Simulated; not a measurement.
# How long does CCSDT(Q) take for NbH?

NbH has 2 atoms, and is taken here as neutral and with spin multiplicity 3, which need not be its ground state. A run at the CCSDT(Q)/def2-TZVP level (46 basis functions) needed 54 s, on 1 thread of an Arm Neoverse V1.

Neighbour distances: Nb–H 1.76 Å. Single points, computed with an electronic-structure code. Settings: def2-TZVP (46 functions); core potential. Each run used 1 thread of an Arm Neoverse V1.

| Method | Energy (hartree) | Correlation energy (hartree) | Dipole (D) | Wall time | Notes |
| --- | --- | --- | --- | --- | --- |
| PBE | −57.41746 | – | – | 18 s | unrestricted |
| revPBE | −57.45853 | – | – | 20 s | unrestricted |
| r²SCAN | −57.43348 | – | 2.13 | 44 s | unrestricted; also forces |
| HF | −56.85401 | – | – | 3.6 s | unrestricted |
| B3LYP | −57.43174 | – | – | 23 s | unrestricted |
| PBE0 | −57.39199 | – | 2.47 | 21 s | unrestricted; also forces |
| ωB97X-V | −57.35514 | – | – | 2.6 min | unrestricted |
| B2PLYP | −57.22641 | – | – | 23 s | 4 frozen orbitals; unrestricted |
| RPA@PBE | −57.02437 | −0.19135 | – | 24 s | 4 frozen orbitals; unrestricted |
| CCSD(T) | −56.94665 | −0.11508 | – | 27 s | 4 frozen orbitals; restricted open-shell; also forces |
| CCSDT(Q) | −56.94974 | −0.11817 | – | 54 s | 4 frozen orbitals; restricted open-shell |

No ratio to PBE is drawn for the higher levels, because of different settings or searches for a lower state. ⟨S²⟩ of the unrestricted determinant reaches 3.01, against 2.00 for a pure spin state. CCSDT(Q) lies 3.09 millihartree below CCSD(T).

The CCSDT(Q) run was launched with `dft run in.yaml --threads 1 --pin off --events-out ev --progress --plain --max-ram 2393MiB`.

Each time is the wall time of a single run on a shared host, where other jobs can slow it. The program was a development build of December 2026, and later builds may differ in speed. Unless noted, its times include a search for a lower state from other starts. Results belong to these settings; their convergence is not shown here.
